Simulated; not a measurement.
# Timings for SiN3H: HF and r²SCAN

SiN3H (SMILES N#[N+][SiH-]#N) has 5 atoms, and is taken here as neutral and with spin multiplicity 1. A run at the r²SCAN-D4/def2-SVP level (65 basis functions) needed 1.6 s, on 1 thread of an Arm Neoverse V1. Every run below took under ten seconds.

Neighbour distances: Si–N 1.58 to 1.81 Å, N–N 1.12 Å, Si–H 1.45 Å. Single points, computed with an electronic-structure code. Hardware for each run: 1 thread of an Arm Neoverse V1.

| Method | Basis | Energy (hartree) | Wall time | Notes |
| --- | --- | --- | --- | --- |
| r²SCAN-D4 | def2-SVP (65 functions) | −453.88074 | 1.6 s | no search from other starts |
| HF | STO-3G (25 functions) | −447.18270 | 0.14 s |  |

No ratio is drawn from the two times, since the runs differ in settings.

The r²SCAN-D4/def2-SVP run was launched with `dft run input.yaml --threads 1 --pin off --max-ram 2610MiB --events-out events.jsonl --progress --plain --runs-dir runs`.

Each time is the wall time of a single run on a host shared with other jobs, which makes it rough. The program was a development build of December 2026, and later builds may differ in speed. Unless noted, its times include a search for a lower state from other starts. Results belong to these settings; their convergence is not shown here.
